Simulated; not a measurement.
# C2H6S2 at 2 levels of theory: results, times and hardware

C2H6S2 (SMILES C=S.CS) has 10 atoms, and is taken here as neutral and with spin multiplicity 1. A run at the r²SCAN-D4/def2-SVP level (94 basis functions) took 1.4 s, on 2 threads of an Arm Neoverse V2. Every run below took under ten seconds.

Neighbour distances: C–S 1.62 to 1.81 Å, S–H 1.33 Å, C–H 1.08 to 1.09 Å. No bond of normal length joins CH4S and CH2S, which come within 2.45 Å. Single points, computed with an electronic-structure code. Each run used 2 threads of an Arm Neoverse V2.
- r²SCAN-D4 (def2-SVP, 94 functions; no search from other starts): 1.4 s; energy −875.74395 hartree
- HF (STO-3G, 34 functions): 0.12 s; energy −864.55290 hartree

No ratio is drawn from the two times, since the runs differ in settings.

The r²SCAN-D4/def2-SVP run was launched with `dft run input.yaml --threads 2 --pin off --max-ram 4350MiB --events-out events.jsonl --progress --plain --runs-dir runs`.

Each time is the wall time of a single run on a shared host, where other jobs can slow it. The program was a development build of December 2026, and later builds may differ in speed. Unless noted, its times include a search for a lower state from other starts. Results belong to these settings; their convergence is not shown here.
